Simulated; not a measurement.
# How long does CCSD(T) take for B7N?

B7N has 8 atoms, and is taken here as neutral and with spin multiplicity 1. A run at the CCSD(T)/def2-TZVPP level (248 basis functions) took 5.4 min, on 4 threads of an Intel Xeon Platinum 8259CL (Cascade Lake), building on an earlier run. Every run below took under ten minutes.

Neighbour distances: B–N 1.47 to 1.50 Å, B–B 1.56 to 1.91 Å. Single points, run with an electronic-structure code. Settings: no search from other starts; started from an earlier run. Each run used 4 threads of an Intel Xeon Platinum 8259CL (Cascade Lake).

| Method | Basis | Energy (hartree) | Correlation energy (hartree) | HOMO–LUMO gap (eV) | Dipole (D) | Wall time | Notes |
| --- | --- | --- | --- | --- | --- | --- | --- |
| PBE-D4 | def2-TZVP (248 functions) | −228.20952 | – | 1.62 | 0.63 | 3.2 s | also forces |
| B97M-V | def2-TZVP (248 functions) | −228.62405 | – | 2.02 | – | 7.5 s |  |
| r²SCAN-D4 | def2-TZVP (248 functions) | −228.38494 | – | 1.91 | – | 4.0 s |  |
| PBE0-D4 | def2-TZVP (248 functions) | −228.22381 | – | 3.47 | – | 3.9 s |  |
| ωB97M-V | def2-TZVP (248 functions) | −228.43596 | – | 7.43 | – | 10 s |  |
| CCSD(T) | def2-TZVPP (248 functions) | −227.92278 | −0.94365 | – | – | 5.4 min | 8 frozen orbitals |

No ratio to PBE-D4/def2-TZVP is drawn for the higher levels, since the runs differ in settings.

The CCSD(T)/def2-TZVPP run was launched with `dft run in.yaml --threads 4 --pin off --events-out ev --progress --plain --max-ram 4787MiB`.

Times are wall-clock times, each measured once on a host shared with other jobs, which makes it rough. The program was a development build of December 2026, and later builds may differ in speed. The results hold for the settings shown, and need not be converged.
